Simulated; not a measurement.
How long does CCSD(T) take for SiO2Br?

SiO2Br (SMILES O=[Si]([O-])Br) has 4 atoms, and is taken here with a charge of −1 and with spin multiplicity 1. A run at the CCSD(T)/def2-TZVPPD level (185 basis functions) finished in 1.7 min, on 2 threads of an Arm Neoverse V2.

Neighbour distances: Si–Br 2.30 Å, Si–O 1.53 Å. Single points, computed with an electronic-structure code. Settings: def2-TZVPPD (185 functions). Hardware for each run: 2 threads of an Arm Neoverse V2.

Method     Energy (hartree)  Correlation energy (hartree)  HOMO–LUMO gap (eV)  Wall time  Notes
PBE-D4     −3013.68894       –                             –                   2.5 s
r²SCAN-D4  −3014.25802       –                             –                   5.5 s
B3LYP-D4   −3014.42057       –                             –                   4.9 s
PBE0-D4    −3013.78781       –                             5.86                4.2 s
ωB97M-V    −3014.17324       –                             –                   13 s
CCSD(T)    −3012.22203       −0.90981                      –                   1.7 min    16 frozen orbitals

At the same numerical settings on the same kind of machine, r²SCAN-D4 took about 2.2 times as long as PBE-D4, ωB97M-V about 5.3 times and CCSD(T) about 42 times.

The CCSD(T) run was launched with:
    dft run in.yaml --threads 2 --pin off --events-out ev --progress --plain --max-ram 4352MiB

Times are wall-clock times, each measured once on a shared host, where other jobs can slow it. The times of the program are those of a development build of December 2026. Unless noted, its times include a search for a lower state from other starts. The results hold for the settings shown, and need not be converged.
